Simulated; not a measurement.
# What HF and r²SCAN cost for CH5GaGeO

CH5GaGeO has 9 atoms, and is taken here as neutral and with spin multiplicity 1. A run at the r²SCAN-D4/def2-SVP level (117 basis functions) needed 2.1 s, on 2 threads of an Arm Neoverse V2. Every run below took under ten seconds.

Neighbour distances: Ge–O 1.82 Å, Ge–C 2.03 Å, O–H 0.98 Å, C–H 1.09 Å. No bond of normal length joins CH4GeO, Ga and H, which come within 1.80 Å. Single points, run with an electronic-structure code. Hardware for each run: 2 threads of an Arm Neoverse V2.

| Method | Basis | Energy (hartree) | Wall time | Notes |
| --- | --- | --- | --- | --- |
| r²SCAN-D4 | def2-SVP (117 functions) | −4117.48523 | 2.1 s | no search from other starts |
| HF | STO-3G (51 functions) | −4066.62408 | 1.6 s |  |

No ratio is drawn from the two times, since the runs differ in settings.

The r²SCAN-D4/def2-SVP run was launched with `dft run input.yaml --threads 2 --pin off --max-ram 4350MiB --events-out events.jsonl --progress --plain --runs-dir runs`.

Times are wall-clock times, each measured once on a shared host, where other jobs can slow it. The program was a development build of December 2026, and later builds may differ in speed. Unless noted, its times include a search for a lower state from other starts. The results hold for the settings shown, and need not be converged.
